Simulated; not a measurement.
How long does CCSD(T) take for CH5AlClGa?

CH5AlClGa (SMILES [CH3][Al]([Cl])[GaH2]) has 9 atoms, and is taken here as neutral and with spin multiplicity 1. A run at the CCSD(T)/def2-QZVPP level (436 basis functions) took 30 s, on one NVIDIA H100 GPU and 2 threads of an AMD EPYC 7R13 (Zen 3).

Neighbour distances include: Ga–Al 2.51 Å, Al–Cl 2.12 Å, Al–C 1.95 Å, Ga–H 1.58 Å. Single points, computed with an electronic-structure code.

Method        Basis                       Energy (hartree)  Correlation energy (hartree)  HOMO–LUMO gap (eV)  Dipole (D)  Wall time  Hardware                                            Notes
LDA           def2-TZVPP (233 functions)  −2662.72378       –                             2.84                –           2.0 s      2 threads, AMD EPYC 7R13 (Zen 3)
BLYP-D4       def2-TZVPP (233 functions)  −2668.75302       –                             2.94                –           3.0 s      2 threads, AMD EPYC 7R13 (Zen 3)
B97M-V        def2-TZVPP (233 functions)  −2668.15796       –                             3.32                –           12 s       2 threads, AMD EPYC 7R13 (Zen 3)
r²SCAN-D4     def2-TZVPP (233 functions)  −2668.60565       –                             3.44                1.88        7.0 s      2 threads, AMD EPYC 7R13 (Zen 3)                    also forces
CAM-B3LYP-D4  def2-TZVPP (233 functions)  −2668.81603       –                             6.98                –           6.5 s      2 threads, AMD EPYC 7R13 (Zen 3)
HSE06-D4      def2-TZVPP (233 functions)  −2668.11575       –                             4.06                –           5.5 s      2 threads, AMD EPYC 7R13 (Zen 3)
PBE0-D4       def2-TZVPP (233 functions)  −2668.13328       –                             4.81                –           5.5 s      2 threads, AMD EPYC 7R13 (Zen 3)
B2PLYP        def2-TZVPP (233 functions)  −2668.04428       –                             –                   –           8.5 s      2 threads, AMD EPYC 7R13 (Zen 3)                    20 frozen orbitals
MP2           def2-TZVPD (225 functions)  −2666.19818       −0.65554                      –                   –           7.5 s      2 threads, AMD EPYC 7R13 (Zen 3)                    20 frozen orbitals
RPA@PBE       def2-TZVPP (233 functions)  −2666.61931       −1.13241                      –                   –           6.5 s      2 threads, AMD EPYC 7R13 (Zen 3)                    20 frozen orbitals
CCSD(T)       def2-TZVPP (233 functions)  −2666.29266       −0.74199                      –                   –           7.5 s      1 × NVIDIA H100 + 2 threads, AMD EPYC 7R13 (Zen 3)  20 frozen orbitals
CCSD(T)       def2-QZVPP (436 functions)  −2666.62137       −1.00851                      –                   –           30 s       1 × NVIDIA H100 + 2 threads, AMD EPYC 7R13 (Zen 3)  20 frozen orbitals

On like hardware and at like settings, PBE0-D4/def2-TZVPP took about 2.7 times as long as LDA/def2-TZVPP, B2PLYP/def2-TZVPP about 4.2 times and RPA@PBE/def2-TZVPP about 3.2 times. No ratio to LDA/def2-TZVPP is drawn for some of the others, since the runs differ in hardware or settings.

The CCSD(T)/def2-QZVPP run was launched with:
    dft run in.yaml --threads 2 --pin off --events-out ev --progress --plain --max-ram 32768MiB --backend cuda --devices 0, --max-vram 18GiB

Times are wall-clock times, each measured once on a shared host, where other jobs can slow it. Other jobs may have used the GPU too. The program was a development build of December 2026, and later builds may differ in speed. Unless noted, its times include a search for a lower state from other starts. Results belong to these settings; their convergence is not shown here.
